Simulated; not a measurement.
# The cost of calculations on CuSi15C16

The system is a supercell of composition CuSi15C16 with a charge of −1 per cell. A run at the HSE06 level (32 atoms, 1×1×1 shifted k mesh) needed 6.1 s, on 8 threads of an AMD EPYC 9R45 (Zen 5), building on an earlier run. Every run below took under ten seconds.

Cell: 32 atoms, edges of 7.586 Å, angles of 109.5°, 10.50 Å³ per atom. Single points with forces, computed with an electronic-structure code. Settings: a 1×1×1 shifted k mesh; no spin polarisation. Each one ran with 8 threads of an AMD EPYC 9R45 (Zen 5).

| Method | Basis | Gap (eV) | Largest force (eV/Å) | Wall time | Notes |
| --- | --- | --- | --- | --- | --- |
| PBE | PAW (an earlier set), 550 eV | 0.12 | 0.019 | 1.1 s |  |
| r²SCAN | PAW (an earlier set), 500 eV | 0.19 | 0.062 | 1.7 s |  |
| HSE06 | PAW (an earlier set), 420 eV | – | 0.065 | 6.1 s | started from an earlier run; also populations and analysis of states |

No ratio to PBE is drawn for r²SCAN or HSE06, since the runs differ in settings. At one k point in this cell, the results of HSE06 may be off.

The HSE06 run was launched with `dft run input.yaml --threads 8 --pin off --max-ram 18841MiB --backend cpu --events-out ev --progress --plain --runs-dir out`.

Times are wall-clock times, each measured once on a shared host, where other jobs can slow it. The program was a development build of December 2026, and later builds may differ in speed. Gaps lie between the cell's highest filled and lowest empty level on the k mesh. The 1×1×1 mesh is coarse, and a denser one would cost more. Results belong to these settings; their convergence is not shown here.
